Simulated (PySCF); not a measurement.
# C8H4N2 at 2 levels of theory: results, times and hardware

C8H4N2 (SMILES N#CC=C1C=CC=C1C#N) has 14 atoms, and is taken here as neutral and with spin multiplicity 1. A run at the B3LYP/def2-SVP level (160 basis functions) finished in 11 s in PySCF, on 1 thread of an Arm Neoverse V2. Every run below took under a minute.

Neighbour distances: C–N 1.15 Å, C–C 1.35 to 1.47 Å, C–H 1.07 to 1.08 Å. NMR calculation, computed with PySCF 2.14.0 (with in-house routines). Settings: pcSseg-1 (190 functions); density fitting; continuum solvent, methanol. WP04 took 29 s on 1 thread of an Arm Neoverse V2. Result: mean C shielding 40.5 ppm, mean H shielding 25.04 ppm, HOMO–LUMO gap 2.85 eV.

The geometry is the same as above. Single point, run with PySCF 2.14.0 (with in-house routines). Settings: def2-SVP (160 functions); density fitting; continuum solvent, methanol. B3LYP took 11 s on 1 thread of an Arm Neoverse V2. Result: energy −416.38339 hartree, HOMO–LUMO gap 3.39 eV, dipole 4.82 D.

Times are wall-clock times, each measured once on a host shared with other jobs, which makes it rough. Results belong to these settings; their convergence is not shown here.
